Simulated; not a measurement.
C3H5Si at 6 levels of theory: results, times and hardware

C3H5Si has 9 atoms, and is taken here with a charge of +1 and with spin multiplicity 1. A run at the CCSD(T)/def2-TZVPP level (205 basis functions) needed 32 s, on 2 threads of an AMD EPYC 9R14 (Zen 4).

Neighbour distances: Si–C 1.80 to 2.12 Å, C–C 1.35 to 1.47 Å, C–H 1.09 to 1.13 Å. Single points, run with an electronic-structure code. Settings: def2-TZVPP (205 functions). Each run used 2 threads of an AMD EPYC 9R14 (Zen 4).

Method     Energy (hartree)  Correlation energy (hartree)  HOMO–LUMO gap (eV)  Wall time  Notes
PBE-D4     −406.21956        –                             –                   1.4 s
r²SCAN-D4  −406.41749        –                             –                   2.8 s
B3LYP-D4   −406.55590        –                             –                   1.9 s
PBE0-D4    −406.25785        –                             5.41                1.8 s
ωB97M-V    −406.44927        –                             –                   5.5 s
CCSD(T)    −405.81029        −0.63536                      –                   32 s       8 frozen orbitals

On like hardware and at like settings, r²SCAN-D4 took about 2.0 times as long as PBE-D4, ωB97M-V about 4.1 times and CCSD(T) about 23 times.

The CCSD(T) run was launched with:
    dft run in.yaml --threads 2 --pin off --events-out ev --progress --plain --max-ram 4352MiB

Times are wall-clock times, each measured once on a host shared with other jobs, which makes it rough. The program was a development build of December 2026, and later builds may differ in speed. Unless noted, its times include a search for a lower state from other starts. Results belong to these settings; their convergence is not shown here.
